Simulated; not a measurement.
# C4H13AlSi: results and run times by method

C4H13AlSi (SMILES C[C](C)([AlH2])C[SiH3]) has 19 atoms, and is taken here as neutral and with spin multiplicity 1. A run at the r²SCAN-D4/def2-SVP level (157 basis functions) took 3.9 s, on 4 threads of an Arm Neoverse N1. Every run below took under ten seconds.

Neighbour distances include: Si–C 1.90 Å, Al–C 2.03 Å, C–C 1.53 to 1.54 Å, Si–H 1.46 to 1.47 Å. Single points, run with an electronic-structure code. Each one ran with 4 threads of an Arm Neoverse N1.

| Method | Basis | Energy (hartree) | Wall time | Notes |
| --- | --- | --- | --- | --- |
| r²SCAN-D4 | def2-SVP (157 functions) | −691.69048 | 3.9 s | no search from other starts |
| HF | STO-3G (51 functions) | −681.81631 | 0.34 s |  |

No ratio is drawn from the two times, since the runs differ in settings.

The r²SCAN-D4/def2-SVP run was launched with `dft run input.yaml --threads 4 --pin off --max-ram 7830MiB --events-out events.jsonl --progress --plain --runs-dir runs`.

Each time is the wall time of a single run on a shared host, where other jobs can slow it. The program was a development build of December 2026, and later builds may differ in speed. Unless noted, its times include a search for a lower state from other starts. The results hold for the settings shown, and need not be converged.
